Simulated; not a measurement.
# CH5InSi2 at 2 levels of theory: results, times and hardware

CH5InSi2 has 9 atoms, and is taken here as neutral and with spin multiplicity 1. A run at the r²SCAN-D4/def2-SVP level (101 basis functions) finished in 1.8 s, on 2 threads of an Intel Xeon Platinum 8375C (Ice Lake). Every run below took under ten seconds.

Neighbour distances include: In–Si 2.77 Å, Si–Si 2.34 Å, Si–C 1.94 Å, In–H 2.12 Å. Single points, run with an electronic-structure code. Each run used 2 threads of an Intel Xeon Platinum 8375C (Ice Lake).

| Method | Basis | Energy (hartree) | HOMO–LUMO gap (eV) | Wall time | Notes |
| --- | --- | --- | --- | --- | --- |
| r²SCAN-D4 | def2-SVP (101 functions) | −809.88449 | 0.94 | 1.8 s | no search from other starts; core potential |
| HF | STO-3G (55 functions) | −6294.18265 | – | 0.61 s |  |

No cost ratio is given, since the runs differ in settings.

The r²SCAN-D4/def2-SVP run was launched with `dft run input.yaml --threads 2 --pin off --max-ram 4350MiB --events-out events.jsonl --progress --plain --runs-dir runs`.

Times are wall-clock times, each measured once on a shared host, where other jobs can slow it. The program was a development build of December 2026, and later builds may differ in speed. Unless noted, its times include a search for a lower state from other starts. The results hold for the settings shown, and need not be converged.
